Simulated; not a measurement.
# What PBE and r²SCAN0 cost for SnH4S2O

SnH4S2O (SMILES [OH][SnH]([SH])[SH]) has 8 atoms, and is taken here as neutral and with spin multiplicity 1. A geometry optimisation at the r²SCAN0-D4/def2-SVP level (96 basis functions) needed 82 s, on 1 thread of an Arm Neoverse V1. Every run below took under five minutes.

Neighbour distances at the start include: Sn–S 2.44 to 2.45 Å, Sn–O 2.01 Å, Sn–H 1.73 Å, S–H 1.36 Å. Geometry optimisation, computed with an electronic-structure code. Settings: def2-SVP (96 functions); core potential. r²SCAN0-D4 took 82 s on 1 thread of an Arm Neoverse V1. Result: energy −1088.00011 hartree, dipole 1.38 D.

Neighbour distances at the start include: Sn–S 2.36 to 2.39 Å, Sn–O 1.93 Å, Sn–H 1.76 Å, S–H 1.38 to 1.43 Å. Geometry optimisation, computed with an electronic-structure code. Settings: def2-SVP (96 functions); unrestricted; core potential. PBE-D4 took 28 s on 2 threads of an AMD EPYC 9R45 (Zen 5). Result: energy −1087.63342 hartree, dipole 1.21 D.

The r²SCAN0-D4 run was launched with `dft run input.yaml --threads 1 --pin off --max-ram 2560MiB --backend cpu --events-out ev --progress --plain --runs-dir out`.

Times are wall-clock times, each measured once on a shared host, where other jobs can slow it. The program was a development build of December 2026, and later builds may differ in speed. Unless noted, its times include a search for a lower state from other starts. Results belong to these settings; their convergence is not shown here.
